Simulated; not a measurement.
# CuSbPH2: results and run times by method

CuSbPH2 (SMILES [PH]=[Sb][CuH-]) has 5 atoms, and is taken here with a charge of −1 and with spin multiplicity 1. A run at the r²SCAN-D4/def2-SVPD level (106 basis functions) needed 4.2 s, on 2 threads of an Arm Neoverse V1. Every run below took under ten seconds.

Neighbour distances: Cu–Sb 2.68 Å, Sb–P 2.37 Å, Cu–H 1.56 Å, P–H 1.37 Å. Single points, computed with an electronic-structure code. Hardware for each run: 2 threads of an Arm Neoverse V1.

| Method | Basis | Energy (hartree) | Wall time | Notes |
| --- | --- | --- | --- | --- |
| r²SCAN-D4 | def2-SVPD (106 functions) | −2223.10356 | 4.2 s | no search from other starts; core potential |
| HF | STO-3G (56 functions) | −8209.62776 | 4.2 s |  |

No ratio is drawn from the two times, since the runs differ in settings.

The r²SCAN-D4/def2-SVPD run was launched with `dft run input.yaml --threads 2 --pin off --max-ram 4350MiB --events-out events.jsonl --progress --plain --runs-dir runs`.

Times are wall-clock times, each measured once on a host shared with other jobs, which makes it rough. The times of the program are those of a development build of December 2026. Unless noted, its times include a search for a lower state from other starts. Results belong to these settings; their convergence is not shown here.
